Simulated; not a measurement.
The cost of calculations on CH8BNSi

CH8BNSi (SMILES CNB[SiH3]) has 12 atoms, and is taken here as neutral and with spin multiplicity 1. A run at the CCSD(T)/def2-TZVPP level (247 basis functions) took 9.9 min, on 2 threads of an Arm Neoverse V1.

Neighbour distances include: B–Si 2.01 Å, C–N 1.45 Å, B–N 1.38 Å, Si–H 1.49 to 1.50 Å. Single points, computed with an electronic-structure code. Each run used 2 threads of an Arm Neoverse V1.

Method      Basis                       Energy (hartree)  Correlation energy (hartree)  HOMO–LUMO gap (eV)  Dipole (D)  Wall time  Notes
LDA         def2-TZVPP (247 functions)  −409.76611        –                             5.06                –           2.0 s
BLYP-D4     def2-TZVPP (247 functions)  −412.03452        –                             5.25                –           3.4 s
B97M-V      def2-TZVPP (247 functions)  −412.01338        –                             5.70                –           15 s
r²SCAN-D4   def2-TZVPP (247 functions)  −411.98172        –                             5.69                2.76        7.0 s      also forces
HSE06-D4    def2-TZVPP (247 functions)  −411.79987        –                             6.55                –           4.8 s
PBE0-D4     def2-TZVPP (247 functions)  −411.81486        –                             7.33                –           4.3 s
r²SCANh-D4  def2-TZVPP (247 functions)  −411.97601        –                             6.47                –           7.5 s
PBE-QIDH    def2-TZVPP (247 functions)  −411.70566        –                             –                   –           8.5 s      8 frozen orbitals
MP2         def2-QZVPP (481 functions)  −411.34648        −0.66343                      –                   –           46 s       8 frozen orbitals
RPA@PBE     def2-TZVPP (247 functions)  −411.72566        −1.10495                      –                   –           8.5 s      8 frozen orbitals
CCSD(T)     def2-TZVPP (247 functions)  −411.36989        −0.70176                      –                   –           9.9 min    8 frozen orbitals

At the same numerical settings on the same kind of machine, PBE-QIDH/def2-TZVPP took about 4.2 times as long as LDA/def2-TZVPP, RPA@PBE/def2-TZVPP about 4.2 times and CCSD(T)/def2-TZVPP about 290 times. No ratio to LDA/def2-TZVPP is drawn for r²SCAN-D4/def2-TZVPP or MP2/def2-QZVPP, since the runs differ in settings.

The CCSD(T)/def2-TZVPP run was launched with:
    dft run in.yaml --threads 2 --pin off --events-out ev --progress --plain --max-ram 4352MiB

Times are wall-clock times, each measured once on a shared host, where other jobs can slow it. The times of the program are those of a development build of December 2026. Unless noted, its times include a search for a lower state from other starts. The results hold for the settings shown, and need not be converged.
